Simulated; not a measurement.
# The cost of calculations on Y3GaN4

The system is a crystal of composition Y3GaN4. A run at the HSE06 level (8 atoms, 4×4×2 k mesh) took 1.8 min, on 4 threads of an Arm Neoverse V1. Every run below took under five minutes.

Cell: 8 atoms, space group Pm, edges of 5.062, 3.781 and 6.660 Å, angles of 90°, 15.94 Å³ per atom. Single points with forces, stress and bands on a path, run with an electronic-structure code. Settings: no spin polarisation. Hardware for each run: 4 threads of an Arm Neoverse V1.
- PBE (plane waves to 420 eV with PAW; 6×8×4 mesh; also fields on a grid): 21 s; gap 1.19 eV, pressure 1.7 GPa, largest force 0.233 eV/Å
- r²SCAN (plane waves to 500 eV with PAW; 6×8×4 mesh): 28 s; gap 1.52 eV, pressure 0.0 GPa, largest force 0.002 eV/Å
- HSE06 (plane waves to 420 eV with PAW; 4×4×2 mesh): 1.8 min; gap 2.17 eV, pressure −1.0 GPa, largest force 0.095 eV/Å
- PBE0 (plane waves to 420 eV with PAW; 4×4×2 mesh): 1.8 min; gap 2.84 eV, pressure −1.0 GPa, largest force 0.087 eV/Å

No ratio to PBE is drawn for r²SCAN, HSE06 or PBE0, since the runs differ in settings.

Starting cell: 8 atoms, space group Pm, edges of 5.116, 3.794 and 6.669 Å, angles of 90°, 89.9° and 90°, 16.18 Å³ per atom. Relaxation of cell and atoms, computed with an electronic-structure code. Settings: plane waves to 500 eV with PAW; a 4×6×4 k mesh; no spin polarisation. r²SCAN took 75 s on 4 threads of an Arm Neoverse V1. Result: relaxed volume 15.94 Å³/atom, gap 1.52 eV.

The HSE06 run was launched with `dft run input.yaml --threads 4 --pin off --max-ram 6451MiB --backend cpu --events-out ev --progress --plain --runs-dir out`.

Times are wall-clock times, each measured once on a shared host, where other jobs can slow it. The program was a development build of December 2026, and later builds may differ in speed. Gaps are read on the k mesh, which can miss the band edges. The results hold for the settings shown, and need not be converged.
